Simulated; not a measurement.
# Mg3ZnS4: results and run times by method

The system is a crystal of composition Mg3ZnS4. A run at the r²SCAN level (8 atoms, 6×6×8 k mesh) needed 19 s, on 4 threads of an Intel Xeon Platinum 8259CL (Cascade Lake), building on an earlier run. Every run below took under five minutes.

Cell: 8 atoms, space group Cmmm, edges of 6.377, 6.377 and 3.676 Å, angles of 90°, 90° and 109.7°, 17.59 Å³ per atom. Single points, run with an electronic-structure code. Settings: no spin polarisation. Each run used 4 threads of an Intel Xeon Platinum 8259CL (Cascade Lake).
- LDA (plane waves to 420 eV with PAW; 6×6×8 mesh; also forces, stress, bands on a path, DOS, Bader charges, populations and fields on a grid): 72 s; gap 1.01 eV, pressure −5.0 GPa, largest force 0.170 eV/Å
- PBE (plane waves to 420 eV with PAW; 4×4×6 mesh; also forces and stress): 4.3 s; gap 1.24 eV, pressure 0.0 GPa, largest force 0.008 eV/Å
- r²SCAN (plane waves to 500 eV with PAW; 6×6×8 mesh; started from an earlier run; also analysis of states): 19 s; gap 1.77 eV

No ratio to PBE is drawn for r²SCAN, since the runs differ in settings.

The r²SCAN run was launched with `dft run input.yaml --threads 4 --pin off --max-ram 8192MiB --backend cpu --events-out ev --progress --plain --runs-dir out`.

Times are wall-clock times, each measured once on a host shared with other jobs, which makes it rough. The program was a development build of December 2026, and later builds may differ in speed. Gaps are read on the k mesh, which can miss the band edges. The results hold for the settings shown, and need not be converged.
